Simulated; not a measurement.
# What HF and r²SCAN cost for GaBH2OF

GaBH2OF has 6 atoms, and is taken here with a charge of +1 and with spin multiplicity 1. A run at the r²SCAN-D4/def2-SVP level (84 basis functions) finished in 3.6 s, on 1 thread of an Intel Xeon Platinum 8259CL (Cascade Lake). Every run below took under ten seconds.

Neighbour distances include: Ga–O 1.80 Å, Ga–B 2.53 Å, B–F 1.38 Å, B–O 1.33 Å. Single points, run with an electronic-structure code. Each one ran with 1 thread of an Intel Xeon Platinum 8259CL (Cascade Lake).

| Method | Basis | Energy (hartree) | HOMO–LUMO gap (eV) | Wall time | Notes |
| --- | --- | --- | --- | --- | --- |
| r²SCAN-D4 | def2-SVP (84 functions) | −2125.27875 | 5.87 | 3.6 s | no search from other starts |
| HF | STO-3G (35 functions) | −2098.23141 | – | 0.77 s |  |

No ratio is drawn from the two times, since the runs differ in settings.

The r²SCAN-D4/def2-SVP run was launched with `dft run input.yaml --threads 1 --pin off --max-ram 2610MiB --events-out events.jsonl --progress --plain --runs-dir runs`.

Times are wall-clock times, each measured once on a shared host, where other jobs can slow it. The times of the program are those of a development build of December 2026. Unless noted, its times include a search for a lower state from other starts. Results belong to these settings; their convergence is not shown here.
